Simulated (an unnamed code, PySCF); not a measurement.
What r²SCAN and CCSD(T) cost for C3H3N3O

C3H3N3O (SMILES O=Cc1c[nH]nn1) has 10 atoms, and is taken here as neutral and with spin multiplicity 1. A run at the CCSD(T)/def2-SVP level (113 basis functions) needed 15 s in the unnamed code, on 2 threads of an Arm Neoverse V2.

Neighbour distances include: C–O 1.21 Å, N–N 1.28 to 1.34 Å, C–N 1.34 to 1.36 Å, C–C 1.38 to 1.47 Å. Single points, computed with the unnamed code. Each run used 2 threads of an Arm Neoverse V2.

Method   Basis                       Energy (hartree)  Correlation energy (hartree)  Wall time  Notes
MP2      def2-TZVPP (259 functions)  −354.93028        −1.29256                      6.9 s      7 frozen orbitals
CCSD(T)  def2-SVP (113 functions)    −354.34018        −1.11576                      15 s       7 frozen orbitals

No ratio is drawn from the two times, since the runs differ in settings.

Another geometry was used too. Neighbour distances include: C–O 1.20 Å, N–N 1.26 to 1.34 Å, C–N 1.34 to 1.36 Å, C–C 1.39 to 1.46 Å. TDDFT calculation with polarisability and fields on a grid, computed with PySCF 2.14.0 (with in-house routines). Settings: def2-SVPD (167 functions); density fitting; PBE0 (6 singlets and 2 triplets). Result: lowest singlet excitation 3.86 eV, HOMO–LUMO gap 5.94 eV.

Another geometry was used too. Neighbour distances include: C–O 1.20 Å, N–N 1.26 to 1.34 Å, C–N 1.34 to 1.36 Å, C–C 1.39 to 1.45 Å. Single point, computed with the unnamed code. Settings: def2-SVP (113 functions); no search from other starts. r²SCAN-D4 took 1.6 s on 2 threads of an Arm Neoverse V2. Result: energy −355.09771 hartree.

The CCSD(T)/def2-SVP run was launched with:
    dft run input.yaml --threads 2 --pin off --max-ram 4350MiB --events-out events.jsonl --progress --plain --runs-dir runs

Each time is the wall time of a single run on a shared host, where other jobs can slow it. The unnamed code was a development build of December 2026, and later builds may differ in speed. Unless noted, its times include a search for a lower state from other starts. The results hold for the settings shown, and need not be converged.
